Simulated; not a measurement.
# Timings for BGePH2: PBE0 and CCSD(T)

BGePH2 has 5 atoms, and is taken here as neutral and with spin multiplicity 1. A run at the CCSD(T)/def2-TZVPP level (149 basis functions) needed 20 s, on 2 threads of an Arm Neoverse V1.

Neighbour distances include: Ge–P 2.50 Å, B–Ge 2.00 Å, B–P 1.80 Å, Ge–H 1.81 Å. Single points, run with an electronic-structure code. Hardware for each run: 2 threads of an Arm Neoverse V1.
- PBE0 (def2-TZVPD, 152 functions; also forces): 3.3 s; energy −2443.96116 hartree, HOMO–LUMO gap 3.75 eV, dipole 1.02 D
- CCSD(T) (def2-TZVPP, 149 functions; 15 frozen orbitals): 20 s; energy −2442.45669 hartree, correlation energy −0.54049 hartree

No cost ratio is given, since the runs differ in settings.

The CCSD(T)/def2-TZVPP run was launched with `dft run input.yaml --threads 2 --pin off --max-ram 4350MiB --events-out events.jsonl --progress --plain --runs-dir runs`.

Each time is the wall time of a single run on a shared host, where other jobs can slow it. The program was a development build of December 2026, and later builds may differ in speed. Unless noted, its times include a search for a lower state from other starts. Results belong to these settings; their convergence is not shown here.
